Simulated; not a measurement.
# What r²SCAN and PBE0 cost for CFNaSi

CFNaSi (SMILES F[Si]1=[C+][Na-]1) has 4 atoms, and is taken here as neutral and with spin multiplicity 3, which need not be its ground state. A run at the PBE0/def2-TZVPD level (155 basis functions) finished in 45 s, on 1 thread of an Intel Xeon at 2.5 GHz (Skylake/Cascade Lake). Every run below took under a minute.

Neighbour distances: Na–Si 3.11 Å, Si–F 1.64 Å, Si–C 1.69 Å, Na–C 2.27 Å. Single point, computed with an electronic-structure code. Settings: def2-TZVPD (155 functions); unrestricted. PBE0 took 45 s on 1 thread of an Intel Xeon at 2.5 GHz (Skylake/Cascade Lake). Result: energy −589.31057 hartree.

Another geometry was used too. Neighbour distances: Na–Si 3.00 Å, Si–F 1.63 Å, Si–C 1.70 Å, Na–C 2.31 Å. Single point, computed with an electronic-structure code. Settings: def2-SVP (61 functions); unrestricted; no search from other starts. r²SCAN-D4 took 7.2 s on 1 thread of an Intel Xeon at 2.5 GHz (Skylake/Cascade Lake). Result: energy −589.20413 hartree.

The PBE0/def2-TZVPD run was launched with `dft run input.yaml --threads 1 --pin off --max-ram 2610MiB --events-out events.jsonl --progress --plain --runs-dir runs`.

Times are wall-clock times, each measured once on a host shared with other jobs, which makes it rough. The program was a development build of December 2026, and later builds may differ in speed. Unless noted, its times include a search for a lower state from other starts. The results hold for the settings shown, and need not be converged.
